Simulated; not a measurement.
# The cost of calculations on CH3KS

CH3KS (SMILES C[S][K]) has 6 atoms, and is taken here as neutral and with spin multiplicity 1. A run at the CCSD(T)/def2-TZVP level (119 basis functions) needed 14 s, on 1 thread of an AMD EPYC 9R45 (Zen 5).

Neighbour distances: K–S 2.81 Å, C–S 1.82 Å, C–H 1.09 Å. Single points, run with an electronic-structure code. Settings: def2-TZVP (119 functions). Each run used 1 thread of an AMD EPYC 9R45 (Zen 5).

| Method | Energy (hartree) | Correlation energy (hartree) | HOMO–LUMO gap (eV) | Wall time | Notes |
| --- | --- | --- | --- | --- | --- |
| PBE | −1037.62995 | – | 1.41 | 4.5 s |  |
| revPBE | −1037.89206 | – | 1.34 | 4.2 s |  |
| r²SCAN | −1037.98801 | – | 2.14 | 6.9 s |  |
| HF | −1036.34821 | – | 6.53 | 1.8 s |  |
| B3LYP | −1038.11421 | – | 2.47 | 4.8 s |  |
| PBE0 | −1037.71801 | – | 2.91 | 5.1 s |  |
| MP2 | −1036.86109 | −0.51288 | – | 2.1 s | 11 frozen orbitals |
| CCSD(T) | −1036.92042 | −0.57220 | – | 14 s | 11 frozen orbitals |

On like hardware and at like settings, PBE0 took about 0.74 times as long as r²SCAN. A ratio under one can come from fewer iterations or a quieter host. No ratio to r²SCAN is drawn for MP2 or CCSD(T), since the runs differ in settings. MP2 gives 90 % of the correlation energy of CCSD(T).

The CCSD(T) run was launched with `dft run in.yaml --threads 1 --pin off --max-ram 2610MiB --events-out events.jsonl --progress --plain --runs-dir runs`.

Times are wall-clock times, each measured once on a host shared with other jobs, which makes it rough. The times of the program are those of a development build of December 2026. Unless noted, its times include a search for a lower state from other starts. Results belong to these settings; their convergence is not shown here.
